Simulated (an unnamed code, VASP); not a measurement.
# The cost of calculations on Ca5Mg11O16

The system is a periodic cell of composition Ca5Mg11O16. A run at the HSE06 level (64 atoms, 1×1×1 k mesh) took 6.9 min in VASP, on one NVIDIA H100 GPU and 4 MPI ranks on an AMD EPYC 7R13 (Zen 3).

Cell: 64 atoms, space group P1, edges of 8.832 Å, angles of 90°, 10.76 Å³ per atom. Single points with forces and stress, computed with VASP 6.6.1. Settings: plane waves to 520 eV with PAW (Ca_sv, Mg, O); no spin polarisation.
- PBEsol (1×1×1 shifted mesh): 9.2 min with 1 MPI rank on an AMD EPYC 7R43 (Zen 3); gap 6.04 eV, pressure 0.0 GPa, largest force 0.073 eV/Å
- HSE06 (1×1×1 mesh; PRECFOCK = Fast; also fields on a grid): 6.9 min on one NVIDIA H100 GPU and 4 MPI ranks on an AMD EPYC 7R13 (Zen 3); gap 5.83 eV, pressure 0.8 GPa, largest force 0.251 eV/Å

No cost ratio is given, since the runs differ in hardware and settings. The time of HSE06 includes a first step with PBE, which took 2.0 min. A busy host probably lengthened the run of HSE06.

The cell is the same as above. Single points with forces, populations and analysis of states, computed with the unnamed code. Settings: a 1×1×1 k mesh; no spin polarisation. Hardware for each run: 7 threads of an Arm Neoverse V2.
- r²SCAN (plane waves to 500 eV with PAW): gap 4.97 eV, largest force 0.207 eV/Å
- HSE06 (plane waves to 420 eV with PAW): gap 5.86 eV, largest force 0.192 eV/Å

Each step of the HSE06 (VASP) run was launched with `mpirun -np 4 vasp_gam > vasp.out`.

Each time is the wall time of a single run on a shared host, where other jobs can slow it. Other jobs may have used the GPU too. The unnamed code was a development build of December 2026. Gaps are read on the k mesh, which can miss the band edges. The 1×1×1 mesh is coarse, and a denser one would cost more. The results hold for the settings shown, and need not be converged.
